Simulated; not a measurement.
B2PH at 12 levels of theory: results, times and hardware

B2PH has 4 atoms, and is taken here with a charge of +1 and with spin multiplicity 2. A run at the CCSDT(Q)/cc-pVDZ level (51 basis functions) needed 49 s, on 1 thread of an Intel Xeon Platinum 8581C (Emerald Rapids). Every run below took under a minute.

Neighbour distances: B–P 1.76 Å, B–B 1.55 Å, B–H 1.18 Å. Single points, run with an electronic-structure code. Each run used 1 thread of an Intel Xeon Platinum 8581C (Emerald Rapids).

Method    Basis                   Energy (hartree)  Correlation energy (hartree)  Wall time  Notes
PBE       cc-pVDZ (51 functions)  −390.95892        –                             3.3 s      unrestricted
r²SCAN    cc-pVDZ (51 functions)  −391.13476        –                             5.0 s      unrestricted
HF        cc-pVDZ (51 functions)  −390.29991        –                             1.1 s      unrestricted
B3LYP     cc-pVDZ (51 functions)  −391.22649        –                             2.3 s      unrestricted
PBE0      cc-pVDZ (51 functions)  −390.99295        –                             1.9 s      unrestricted
ωB97M-V   cc-pVDZ (51 functions)  −391.15163        –                             6.5 s      unrestricted
B2PLYP    cc-pVDZ (51 functions)  −391.00757        –                             2.4 s      7 frozen orbitals; unrestricted
MP2       6-31G* (51 functions)   −390.47875        −0.20096                      1.4 s      no frozen orbitals; unrestricted
RPA@PBE   cc-pVDZ (51 functions)  −390.68338        −0.43190                      5.5 s      7 frozen orbitals; unrestricted
CCSD(T)   cc-pVDZ (51 functions)  −390.54909        −0.24917                      10 s       7 frozen orbitals; unrestricted
CCSDT     6-31G (33 functions)    −390.39308        −0.17598                      4.6 s      7 frozen orbitals; restricted open-shell
CCSDT(Q)  cc-pVDZ (51 functions)  −390.55574        −0.27984                      49 s       7 frozen orbitals; restricted open-shell

No ratio to PBE/cc-pVDZ is drawn for the higher levels, because of different settings or searches for a lower state. ⟨S²⟩ of the unrestricted determinant reaches 1.46, against 0.75 for a pure spin state. The T1 diagnostic reaches 0.079, so coupled cluster is less dependable here than usual.

The CCSDT(Q)/cc-pVDZ run was launched with:
    dft run in.yaml --threads 1 --pin off --events-out ev --progress --plain --max-ram 2393MiB

Times are wall-clock times, each measured once on a host shared with other jobs, which makes it rough. The times of the program are those of a development build of December 2026. Unless noted, its times include a search for a lower state from other starts. Results belong to these settings; their convergence is not shown here.
